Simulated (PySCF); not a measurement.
# What PBE and B3LYP cost for C3H8AsB

C3H8AsB (SMILES B[AsH]CC=C) has 13 atoms, and is taken here as neutral and with spin multiplicity 1. An NMR calculation at the B3LYP/pcSseg-1 level (149 basis functions) finished in 14 s in PySCF, on 1 thread of an Arm Neoverse V2. Every run below took under a minute.

Neighbour distances include: C–As 1.99 Å, B–As 1.97 Å, C–C 1.33 to 1.49 Å, As–H 1.52 Å. NMR calculations, computed with PySCF 2.14.0 (with in-house routines). Settings: pcSseg-1 (149 functions); density fitting.
- OPBE: 18 s on 1 thread of an Arm Neoverse V2; mean C shielding 90.3 ppm, mean H shielding 25.51 ppm, HOMO–LUMO gap 3.32 eV
- PBE: 20 s on 1 thread of an Arm Neoverse V2; mean C shielding 80.8 ppm, mean H shielding 25.47 ppm, HOMO–LUMO gap 3.22 eV
- B3LYP: 14 s on 1 thread of an Arm Neoverse V2; mean C shielding 79.6 ppm, mean H shielding 25.83 ppm, HOMO–LUMO gap 4.72 eV
- PBE0: 12 s on 1 thread of an Arm Neoverse V1; mean C shielding 85.4 ppm, mean H shielding 25.59 ppm, HOMO–LUMO gap 5.11 eV

At the same numerical settings on the same kind of machine, B3LYP took about 0.70 times as long as PBE. A ratio under one can come from fewer iterations or a quieter host. No ratio to PBE is drawn for PBE0, since the runs differ in hardware.

Each time is the wall time of a single run on a host shared with other jobs, which makes it rough. Results belong to these settings; their convergence is not shown here.
